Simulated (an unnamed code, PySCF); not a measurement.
# The cost of calculations on C6H10FO

C6H10FO (SMILES COC(=CF)[C+](C)C) has 18 atoms, and is taken here with a charge of +1 and with spin multiplicity 1. A TDDFT calculation at the PBE0/def2-SVPD level (246 basis functions) needed 2.2 min in PySCF, on 1 thread of an Intel Xeon at 2.5 GHz.

Neighbour distances: C–F 1.31 Å, C–O 1.34 to 1.43 Å, C–C 1.37 to 1.46 Å, C–H 1.08 to 1.10 Å. TDDFT calculations with polarisability, run with PySCF 2.14.0 (with in-house routines). Settings: def2-SVPD (246 functions); density fitting. Each run used 1 thread of an Intel Xeon at 2.5 GHz.

| Method | Lowest singlet excitation (eV) | HOMO–LUMO gap (eV) | Wall time | Notes |
| --- | --- | --- | --- | --- |
| B97-D | 2.97 | 1.90 | 2.3 min | 6 singlets; Tamm–Dancoff |
| PBE0 | 3.26 | 3.78 | 2.2 min | 6 singlets and 2 triplets; also fields on a grid |

No cost ratio is given, since the runs differ in settings.

Neighbour distances: C–F 1.31 Å, C–O 1.34 to 1.43 Å, C–C 1.37 to 1.46 Å, C–H 1.08 to 1.10 Å. Single point, run with the unnamed code. Settings: def2-SVP (162 functions); no search from other starts. r²SCAN-D4 result: energy −408.87291 hartree.

The r²SCAN-D4/def2-SVP run was launched with `dft run input.yaml --threads 4 --pin off --max-ram 7830MiB --events-out events.jsonl --progress --plain --runs-dir runs`.

Each time is the wall time of a single run on a shared host, where other jobs can slow it. Results belong to these settings; their convergence is not shown here.
